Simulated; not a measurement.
# Timings for BSi2H5Cl: HF and r²SCAN

BSi2H5Cl has 9 atoms, and is taken here with a charge of +1 and with spin multiplicity 1. A run at the r²SCAN-D4/def2-SVP level (93 basis functions) finished in 5.7 s, on 1 thread of an AMD EPYC (Zen 3). Every run below took under ten seconds.

Neighbour distances include: Si–Cl 2.25 Å, B–Cl 2.00 Å, B–Si 1.95 to 1.96 Å, Si–H 1.46 to 1.47 Å. Single points, run with an electronic-structure code. Each run used 1 thread of an AMD EPYC (Zen 3).
- r²SCAN-D4 (def2-SVP, 93 functions; no search from other starts): 5.7 s; energy −1066.28316 hartree, HOMO–LUMO gap 3.41 eV
- HF (STO-3G, 37 functions): 0.70 s; energy −1052.89003 hartree

No cost ratio is given, since the runs differ in settings.

The r²SCAN-D4/def2-SVP run was launched with `dft run input.yaml --threads 1 --pin off --max-ram 2610MiB --events-out events.jsonl --progress --plain --runs-dir runs`.

Times are wall-clock times, each measured once on a shared host, where other jobs can slow it. The program was a development build of December 2026, and later builds may differ in speed. Unless noted, its times include a search for a lower state from other starts. The results hold for the settings shown, and need not be converged.
